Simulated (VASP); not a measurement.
# ScF at 2 levels of theory: results, times and hardware

The system is a crystal of composition ScF. A run at the r²SCAN level (4 atoms, 10×10×8 k mesh) needed 11 min in VASP, with 1 MPI rank on an AMD EPYC (Zen 5).

Cell: 4 atoms, space group P4/nmm, edges of 3.495, 3.495 and 5.196 Å, angles of 90°, 15.87 Å³ per atom. Single points with forces and stress, run with VASP 6.6.1. Settings: a 10×10×8 k mesh; no spin polarisation.
- PBE (plane waves to 520 eV with PAW (F, Sc_sv)): 5.1 min with 1 MPI rank on an AMD EPYC 7R13 (Zen 3); no gap, pressure 0.2 GPa, largest force 0.059 eV/Å
- r²SCAN (plane waves to 660 eV with PAW (F, Sc_sv); also fields on a grid): 11 min with 1 MPI rank on an AMD EPYC (Zen 5); no gap, pressure −1.9 GPa, largest force 0.167 eV/Å

No ratio is drawn from the two times, since the runs differ in hardware and settings. The time of r²SCAN includes a first step with PBE, which took 2.6 min.

Each step of the r²SCAN run was launched with `mpirun -np 1 vasp_std > vasp.out`.

Each time is the wall time of a single run on a host shared with other jobs, which makes it rough. Results belong to these settings; their convergence is not shown here.
